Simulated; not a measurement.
# C4H16N4Si: results and run times by method

C4H16N4Si (SMILES CN[Si](NC)(NC)NC) has 25 atoms, and is taken here as neutral and with spin multiplicity 1. A run at the CCSD(T)/def2-TZVPP level (514 basis functions) needed 62 s, on one NVIDIA H100 GPU and 4 threads of an AMD EPYC 7R13 (Zen 3). Every run below took under five minutes.

Neighbour distances: Si–N 1.71 to 1.72 Å, C–N 1.44 to 1.45 Å, N–H 1.01 Å, C–H 1.09 to 1.10 Å. Single points, run with an electronic-structure code. Each one ran with one NVIDIA H100 GPU and 4 threads of an AMD EPYC 7R13 (Zen 3).

| Method | Basis | Energy (hartree) | Correlation energy (hartree) | HOMO–LUMO gap (eV) | Dipole (D) | Wall time | Notes |
| --- | --- | --- | --- | --- | --- | --- | --- |
| BLYP-D4 | def2-TZVPP (514 functions) | −670.68837 | – | 4.74 | – | 3.8 s |  |
| revPBE-D4 | def2-TZVPP (514 functions) | −670.69777 | – | 4.88 | – | 3.1 s |  |
| B97M-V | def2-TZVPP (514 functions) | −670.71747 | – | 5.39 | – | 4.3 s |  |
| r²SCAN-D4 | def2-TZVPP (514 functions) | −670.57995 | – | 5.78 | 0.30 | 4.4 s | also forces |
| BHLYP-D4 | def2-TZVPP (514 functions) | −670.62167 | – | 8.93 | – | 3.7 s |  |
| HSE06-D4 | def2-TZVPP (514 functions) | −670.23950 | – | 6.24 | – | 4.4 s |  |
| PBE0-D4 | def2-TZVPP (514 functions) | −670.26910 | – | 7.01 | – | 3.4 s |  |
| B2PLYP | def2-TZVPP (514 functions) | −670.37573 | – | – | – | 6.0 s | 13 frozen orbitals |
| MP2 | def2-QZVPP (1006 functions) | −669.60096 | −1.78715 | – | – | 11 s | 13 frozen orbitals |
| RPA@PBE | def2-TZVPP (514 functions) | −670.43371 | −2.74372 | – | – | 6.5 s | 13 frozen orbitals |
| CCSD(T) | def2-TZVPP (514 functions) | −669.60638 | −1.82087 | – | – | 62 s | 13 frozen orbitals |

No ratio to BLYP-D4/def2-TZVPP is drawn for the higher levels, because of different settings or a GPU on a shared host.

The CCSD(T)/def2-TZVPP run was launched with `dft run in.yaml --threads 4 --pin off --events-out ev --progress --plain --max-ram 46080MiB --backend cuda --devices 0, --max-vram 37GiB`.

Times are wall-clock times, each measured once on a host shared with other jobs, which makes it rough. Other jobs may have used the GPU too. The program was a development build of December 2026, and later builds may differ in speed. Unless noted, its times include a search for a lower state from other starts. The results hold for the settings shown, and need not be converged.
